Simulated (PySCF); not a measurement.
# C5H14GeO at 2 levels of theory: results, times and hardware

C5H14GeO (SMILES CC(C)CC[O][GeH3]) has 21 atoms, and is taken here as neutral and with spin multiplicity 1. An NMR calculation at the PBE0/pcSseg-1 level (213 basis functions) needed 81 s in PySCF, on 1 thread of an Arm Neoverse N1. Every run below took under five minutes.

Neighbour distances include: Ge–O 1.78 Å, C–O 1.41 Å, C–C 1.52 to 1.53 Å, Ge–H 1.53 to 1.54 Å. NMR calculations, computed with PySCF 2.14.0 (with in-house routines). Settings: pcSseg-1 (213 functions); density fitting. Hardware for each run: 1 thread of an Arm Neoverse N1.

| Method | Mean C shielding (ppm) | Mean H shielding (ppm) | HOMO–LUMO gap (eV) | Wall time | Notes |
| --- | --- | --- | --- | --- | --- |
| B97-2 | 148.0 | 29.13 | 7.86 | 75 s |  |
| PBE0 | 148.7 | 29.02 | 8.10 | 81 s | also field gradients |

No ratio is drawn from the two times, since the runs differ in settings.

Each time is the wall time of a single run on a host shared with other jobs, which makes it rough. The results hold for the settings shown, and need not be converged.
